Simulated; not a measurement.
Mg7O8 at 6 levels of theory: results, times and hardware

Mg7O8 has 15 atoms, and is taken here as neutral and with spin multiplicity 1. A run at the MP2/def2-SVP level (238 basis functions) finished in 11 s, on 4 threads of an Arm Neoverse V1, building on an earlier run. Every run below took under a minute.

Neighbour distances: Mg–Mg 2.74 to 3.26 Å, Mg–O 1.82 to 2.10 Å, O–O 1.57 Å. Single points, run with an electronic-structure code. Settings: no search from other starts. Hardware for each run: 4 threads of an Arm Neoverse V1.

Method     Basis                      Energy (hartree)  Correlation energy (hartree)  HOMO–LUMO gap (eV)  Wall time  Notes
PBE-D4     def2-SVP (238 functions)   −2000.51705       –                             2.35                7.0 s      started from an earlier run
r²SCAN-D4  def2-TZVP (472 functions)  −2002.75777       –                             2.99                28 s       started from an earlier run
HF         6-31G (163 functions)      −1996.44960       –                             9.90                2.7 s
B3LYP-D4   6-31G (163 functions)      −2002.82572       –                             3.60                7.0 s
PBE0-D4    def2-SVP (238 functions)   −2000.59734       –                             4.41                13 s       started from an earlier run
MP2        def2-SVP (238 functions)   −1997.51302       −1.79379                      –                   11 s       15 frozen orbitals; started from an earlier run

At the same numerical settings on the same kind of machine, B3LYP-D4/6-31G took about 2.6 times as long as HF/6-31G. No ratio to HF/6-31G is drawn for PBE0-D4/def2-SVP or MP2/def2-SVP, since the runs differ in settings.

The MP2/def2-SVP run was launched with:
    dft run in.yaml --threads 4 --pin off --events-out ev --progress --plain --max-ram 6963MiB

Times are wall-clock times, each measured once on a shared host, where other jobs can slow it. The program was a development build of December 2026, and later builds may differ in speed. The results hold for the settings shown, and need not be converged.
